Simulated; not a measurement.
# Ti3Si2Br: results and run times by method

The system is a crystal of composition Ti3Si2Br. A run at the r²SCAN level (6 atoms, 6×6×8 k mesh) finished in 13 s, on 1 thread of an Intel Xeon Platinum 8375C (Ice Lake). Every run below took under five minutes.

Cell: 6 atoms, space group P6/mmm, edges of 5.852, 5.852 and 3.842 Å, angles of 90°, 90° and 120°, 18.99 Å³ per atom. Single points with forces and stress, computed with an electronic-structure code. Settings: a 6×6×8 k mesh; no spin polarisation. Each run used 1 thread of an Intel Xeon Platinum 8375C (Ice Lake).

| Method | Basis | Gap (eV) | Pressure (GPa) | Wall time | Notes |
| --- | --- | --- | --- | --- | --- |
| PBE | PAW, 420 eV | none | 0.0 | 72 s | also bands on a path, DOS, Bader charges, populations and fields on a grid |
| r²SCAN | PAW, 500 eV | none | −0.8 | 13 s |  |

No ratio is drawn from the two times, since the runs differ in settings.

The r²SCAN run was launched with `dft run input.yaml --threads 1 --pin off --max-ram 2560MiB --backend cpu --events-out ev --progress --plain --runs-dir out`.

Times are wall-clock times, each measured once on a host shared with other jobs, which makes it rough. The program was a development build of December 2026, and later builds may differ in speed. The results hold for the settings shown, and need not be converged.
